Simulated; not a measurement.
# Timings for C2H4FSi: HF and r²SCAN

C2H4FSi (SMILES C=[Si]([CH2-])F) has 8 atoms, and is taken here with a charge of −1 and with spin multiplicity 1. A run at the r²SCAN-D4/def2-SVPD level (119 basis functions) took 5.4 s, on 2 threads of an AMD EPYC (Zen 3). Every run below took under ten seconds.

Neighbour distances: Si–F 1.69 Å, Si–C 1.78 Å, C–H 1.09 Å. Single points, run with an electronic-structure code. Each run used 2 threads of an AMD EPYC (Zen 3).

| Method | Basis | Energy (hartree) | Wall time | Notes |
| --- | --- | --- | --- | --- |
| r²SCAN-D4 | def2-SVPD (119 functions) | −467.63454 | 5.4 s | no search from other starts |
| HF | STO-3G (28 functions) | −460.47112 | 0.72 s |  |

No cost ratio is given, since the runs differ in settings.

The r²SCAN-D4/def2-SVPD run was launched with `dft run input.yaml --threads 2 --pin off --max-ram 4350MiB --events-out events.jsonl --progress --plain --runs-dir runs`.

Each time is the wall time of a single run on a shared host, where other jobs can slow it. The program was a development build of December 2026, and later builds may differ in speed. Unless noted, its times include a search for a lower state from other starts. The results hold for the settings shown, and need not be converged.
